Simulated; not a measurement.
# BHS2O at 6 levels of theory: results, times and hardware

BHS2O has 5 atoms, and is taken here as neutral and with spin multiplicity 1. A run at the CCSD(T)/def2-TZVPP level (160 basis functions) finished in 24 s, on 2 threads of an Arm Neoverse V2. Every run below took under a minute.

Neighbour distances: S–O 1.69 Å, B–S 1.61 Å, B–O 1.32 Å, S–H 1.35 Å. Single points, run with an electronic-structure code. Settings: def2-TZVPP (160 functions). Each run used 2 threads of an Arm Neoverse V2.

| Method | Energy (hartree) | Correlation energy (hartree) | HOMO–LUMO gap (eV) | Wall time | Notes |
| --- | --- | --- | --- | --- | --- |
| PBE-D4 | −896.70515 | – | – | 1.4 s |  |
| r²SCAN-D4 | −897.04973 | – | – | 3.3 s |  |
| B3LYP-D4 | −897.20262 | – | – | 2.1 s |  |
| PBE0-D4 | −896.76573 | – | 5.69 | 1.9 s |  |
| ωB97M-V | −897.08884 | – | – | 6.5 s |  |
| CCSD(T) | −896.01571 | −0.72300 | – | 24 s | 12 frozen orbitals |

At the same numerical settings on the same kind of machine, r²SCAN-D4 took about 2.3 times as long as PBE-D4, ωB97M-V about 4.6 times and CCSD(T) about 17 times.

The CCSD(T) run was launched with `dft run in.yaml --threads 2 --pin off --events-out ev --progress --plain --max-ram 4352MiB`.

Times are wall-clock times, each measured once on a host shared with other jobs, which makes it rough. The program was a development build of December 2026, and later builds may differ in speed. Unless noted, its times include a search for a lower state from other starts. The results hold for the settings shown, and need not be converged.
